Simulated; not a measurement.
In31SbAs32: results and run times by method

The system is a supercell of composition In31SbAs32 with a charge of +2 per cell. A run at the HSE06 level (64 atoms, 1×1×1 shifted k mesh) took 52 s, on one NVIDIA GB200 GPU and 8 threads of an Arm Neoverse V2. Every run below took under a minute.

Cell: 64 atoms, edges of 12.175 Å, angles of 90°, 28.20 Å³ per atom. Single point with forces, populations and analysis of states, run with an electronic-structure code. Settings: plane waves to 420 eV with PAW; a 1×1×1 shifted k mesh; no spin polarisation; symmetry off. HSE06 took 52 s on one NVIDIA GB200 GPU and 8 threads of an Arm Neoverse V2. Result: largest force 0.156 eV/Å.

At one k point in this cell, the results of HSE06 may be off.

Starting cell: 64 atoms, edges of 12.175 Å, angles of 90°, 28.20 Å³ per atom. Its atoms' positions may differ from those above. Relaxation of the atoms, run with an electronic-structure code. Further output: populations. Settings: plane waves to 420 eV with PAW; a 1×1×1 shifted k mesh; no spin polarisation; symmetry off. PBEsol took 5.7 s on one NVIDIA GB200 GPU and 8 threads of an Arm Neoverse V2. Result: gap 0.64 eV.

The HSE06 run was launched with:
    dft run in.yaml --threads 8 --pin off --max-ram 118750MiB --runs-dir r --events-out ev --progress --plain --backend cuda --devices 0, --max-vram 170GiB

Each time is the wall time of a single run on a host shared with other jobs, which makes it rough. Other jobs may have used the GPU too. The times of the program are those of a development build of December 2026. Gaps lie between the cell's highest filled and lowest empty level on the k mesh. The results hold for the settings shown, and need not be converged.
